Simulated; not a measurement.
# The cost of calculations on C3F6

C3F6 has 9 atoms, and is taken here with a charge of −1 and with spin multiplicity 2. A run at the CCSD(T)/def2-SVP level (126 basis functions) needed 61 s, on 8 threads of an Arm Neoverse V2. Every run below took under five minutes.

Neighbour distances: C–F 1.35 to 1.41 Å, C–C 1.45 to 1.46 Å. Single points, run with an electronic-structure code. Settings: def2-SVP (126 functions); unrestricted. Each run used 8 threads of an Arm Neoverse V2.

| Method | Energy (hartree) | Correlation energy (hartree) | Wall time | Notes |
| --- | --- | --- | --- | --- |
| BLYP | −712.68788 | – | 1.0 s |  |
| PBE | −712.08788 | – | 1.1 s |  |
| r²SCAN | −712.46807 | – | 2.4 s |  |
| HF | −709.59378 | – | 0.75 s |  |
| B3LYP | −712.76885 | – | 1.4 s |  |
| PBE0-D4 | −712.09067 | – | 1.3 s |  |
| ωB97M-V | −712.59675 | – | 5.4 s |  |
| B2PLYP | −712.21136 | – | 1.9 s | 9 frozen orbitals |
| MP2 | −711.06088 | −1.46710 | 0.93 s | 9 frozen orbitals |
| RPA@PBE | −711.66135 | −2.15944 | 1.7 s | 9 frozen orbitals |
| CCSD(T) | −711.12144 | −1.52766 | 61 s | 9 frozen orbitals |

No ratio to PBE is drawn for the higher levels, because of different settings or searches for a lower state. MP2 gives 96 % of the correlation energy of CCSD(T).

The CCSD(T) run was launched with `dft run input.yaml --threads 8 --pin off --max-ram 17400MiB --events-out events.jsonl --progress --plain --runs-dir runs`.

Each time is the wall time of a single run on a shared host, where other jobs can slow it. The times of the program are those of a development build of December 2026. Unless noted, its times include a search for a lower state from other starts. The results hold for the settings shown, and need not be converged.
